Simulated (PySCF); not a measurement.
Timings for C5H6O2SeSi: B97-2 and B3LYP

C5H6O2SeSi (SMILES O=c1c([SiH3])cocc1[SeH]) has 15 atoms, and is taken here as neutral and with spin multiplicity 1. A run at the B3LYP/def2-SVP level (178 basis functions) needed 12 s in PySCF, on 1 thread of an AMD EPYC 7B13 (Zen 3).

Neighbour distances include: C–Se 1.88 Å, Si–C 1.89 Å, C–O 1.23 to 1.34 Å, C–C 1.35 to 1.46 Å. NMR calculation, run with PySCF 2.14.0 (with in-house routines). Settings: pcSseg-1 (214 functions); density fitting; continuum solvent, benzene. B97-2 took 32 s on 1 thread of an AMD EPYC 7B13 (Zen 3). Result: mean C shielding 37.5 ppm, mean H shielding 25.84 ppm, HOMO–LUMO gap 4.74 eV.

The geometry is the same as above. Single point, run with PySCF 2.14.0 (with in-house routines). Settings: def2-SVP (178 functions); density fitting; continuum solvent, benzene. B3LYP took 12 s on 1 thread of an AMD EPYC 7B13 (Zen 3). Result: energy −3035.02001 hartree, HOMO–LUMO gap 4.63 eV, dipole 3.51 D.

Each time is the wall time of a single run on a host shared with other jobs, which makes it rough. The results hold for the settings shown, and need not be converged.
